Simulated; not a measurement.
Timings for KSiPHS: HF and r²SCAN

KSiPHS (SMILES [Si]1[PH]2[K][S]12) has 5 atoms, and is taken here as neutral and with spin multiplicity 2. A run at the r²SCAN-D4/def2-SVP level (83 basis functions) needed 15 s, on 1 thread of an Intel Xeon at 2.5 GHz (Skylake/Cascade Lake). Every run below took under a minute.

Neighbour distances include: K–S 2.98 Å, K–P 3.18 Å, P–S 2.08 Å, Si–S 2.27 Å. Single points, computed with an electronic-structure code. Settings: unrestricted. Each one ran with 1 thread of an Intel Xeon at 2.5 GHz (Skylake/Cascade Lake).

Method     Basis                    Energy (hartree)  Wall time  Notes
r²SCAN-D4  def2-SVP (83 functions)  −1629.07719       15 s       no search from other starts
HF         STO-3G (41 functions)    −1609.32179       7.2 s

No cost ratio is given, since the runs differ in settings. A busy host probably lengthened the run of HF/STO-3G.

The r²SCAN-D4/def2-SVP run was launched with:
    dft run input.yaml --threads 1 --pin off --max-ram 2610MiB --events-out events.jsonl --progress --plain --runs-dir runs

Each time is the wall time of a single run on a host shared with other jobs, which makes it rough. The program was a development build of December 2026, and later builds may differ in speed. Unless noted, its times include a search for a lower state from other starts. Results belong to these settings; their convergence is not shown here.
